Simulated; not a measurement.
# How long does CCSD(T) take for C2H5F2NO?

C2H5F2NO (SMILES COC(N)(F)F) has 11 atoms, and is taken here as neutral and with spin multiplicity 1. A run at the CCSD(T)/def2-TZVPP level (256 basis functions) needed 2.9 min, on 4 threads of an Intel Xeon Platinum 8259CL (Cascade Lake). Every run below took under five minutes.

Neighbour distances include: C–F 1.36 Å, C–O 1.36 to 1.42 Å, C–N 1.40 Å, N–H 1.01 Å. Single points, run with an electronic-structure code. Hardware for each run: 4 threads of an Intel Xeon Platinum 8259CL (Cascade Lake).

| Method | Basis | Energy (hartree) | Correlation energy (hartree) | HOMO–LUMO gap (eV) | Dipole (D) | Wall time | Notes |
| --- | --- | --- | --- | --- | --- | --- | --- |
| PBE-D4 | def2-TZVPP (256 functions) | −408.64198 | – | 7.10 | 2.15 | 2.7 s | also forces |
| r²SCAN-D4 | def2-TZVPP (256 functions) | −408.87934 | – | 8.32 | 2.21 | 4.7 s | also forces |
| PBE0-D4 | def2-TZVPP (256 functions) | −408.65154 | – | 9.57 | – | 2.9 s |  |
| ωB97M-V | def2-TZVPP (256 functions) | −408.94746 | – | 13.38 | 2.24 | 9.5 s | also forces |
| ωB97X-V | def2-TZVPP (256 functions) | −408.94135 | – | 13.98 | – | 7.0 s |  |
| B2PLYP | def2-TZVPP (256 functions) | −408.80241 | – | – | – | 6.0 s | 6 frozen orbitals |
| MP2 | def2-QZVPP (492 functions) | −408.42450 | −1.38183 | – | – | 28 s | 6 frozen orbitals |
| CCSD(T) | def2-TZVPP (256 functions) | −408.37137 | −1.34682 | – | – | 2.9 min | 6 frozen orbitals |

At the same numerical settings on the same kind of machine, r²SCAN-D4/def2-TZVPP took about 1.7 times as long as PBE-D4/def2-TZVPP, and ωB97M-V/def2-TZVPP about 3.5 times. No ratio to PBE-D4/def2-TZVPP is drawn for the other higher levels, since the runs differ in settings.

The CCSD(T)/def2-TZVPP run was launched with `dft run in.yaml --threads 4 --pin off --events-out ev --progress --plain --max-ram 10444MiB`.

Each time is the wall time of a single run on a host shared with other jobs, which makes it rough. The program was a development build of December 2026, and later builds may differ in speed. Unless noted, its times include a search for a lower state from other starts. Results belong to these settings; their convergence is not shown here.
